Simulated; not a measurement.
# C3H6BNSSi at 3 levels of theory: results, times and hardware

C3H6BNSSi (SMILES Bc1nc([SiH3])cs1) has 13 atoms, and is taken here as neutral and with spin multiplicity 1. A run at the CCSD(T)/def2-SVP level (136 basis functions) needed 9.9 s, on 2 threads of an Intel Xeon 6975P-C (Granite Rapids). Every run below took under a minute.

Neighbour distances include: C–S 1.71 to 1.77 Å, Si–C 1.89 Å, C–N 1.32 to 1.36 Å, C–C 1.39 Å. Single points, computed with an electronic-structure code. Each one ran with 2 threads of an Intel Xeon 6975P-C (Granite Rapids).
- MP2 (def2-TZVPP, 323 functions; 15 frozen orbitals): 9.3 s; energy −883.82435 hartree, correlation energy −1.07100 hartree
- CCSD(T) (def2-SVP, 136 functions; 15 frozen orbitals): 9.9 s; energy −883.25223 hartree, correlation energy −0.96073 hartree

No cost ratio is given, since the runs differ in settings.

Another geometry was used too. Neighbour distances include: C–S 1.70 to 1.79 Å, Si–C 1.88 Å, C–N 1.29 to 1.34 Å, C–C 1.37 Å. Single point, run with an electronic-structure code. Settings: def2-SVP (136 functions); no search from other starts. r²SCAN-D4 took 1.6 s on 2 threads of an Intel Xeon 6975P-C (Granite Rapids). Result: energy −884.65185 hartree, HOMO–LUMO gap 3.47 eV.

The CCSD(T)/def2-SVP run was launched with `dft run input.yaml --threads 2 --pin off --max-ram 5220MiB --events-out events.jsonl --progress --plain --runs-dir runs`.

Each time is the wall time of a single run on a host shared with other jobs, which makes it rough. The program was a development build of December 2026, and later builds may differ in speed. Unless noted, its times include a search for a lower state from other starts. Results belong to these settings; their convergence is not shown here.
